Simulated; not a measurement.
# The cost of calculations on BaO

The system is a crystal of composition BaO. A run at the HSE06 level (2 atoms, 6×6×6 k mesh) took 23 s, on 2 threads of an Arm Neoverse V2.

Cell: 2 atoms, space group P-6m2, edges of 3.759, 3.759 and 3.416 Å, angles of 90°, 90° and 120°, 20.90 Å³ per atom. Single points with forces, stress, populations and fields on a grid, computed with an electronic-structure code. Settings: no spin polarisation. Each one ran with 2 threads of an Arm Neoverse V2.
- PBE (plane waves to 420 eV with PAW; 10×10×10 mesh; also bands on a path, DOS and Bader charges): 13 s; gap 2.23 eV, pressure 0.0 GPa
- r²SCAN (plane waves to 500 eV with PAW; 10×10×10 mesh): 5.8 s; gap 2.63 eV, pressure −1.3 GPa
- HSE06 (plane waves to 420 eV with PAW; 6×6×6 mesh): 23 s; gap 3.49 eV, pressure −1.7 GPa

No ratio to PBE is drawn for r²SCAN or HSE06, since the runs differ in settings.

The HSE06 run was launched with `dft run input.yaml --threads 2 --pin off --max-ram 2662MiB --backend cpu --events-out ev --progress --plain --runs-dir out`.

Each time is the wall time of a single run on a shared host, where other jobs can slow it. The program was a development build of December 2026, and later builds may differ in speed. Gaps are read on the k mesh, which can miss the band edges. Results belong to these settings; their convergence is not shown here.
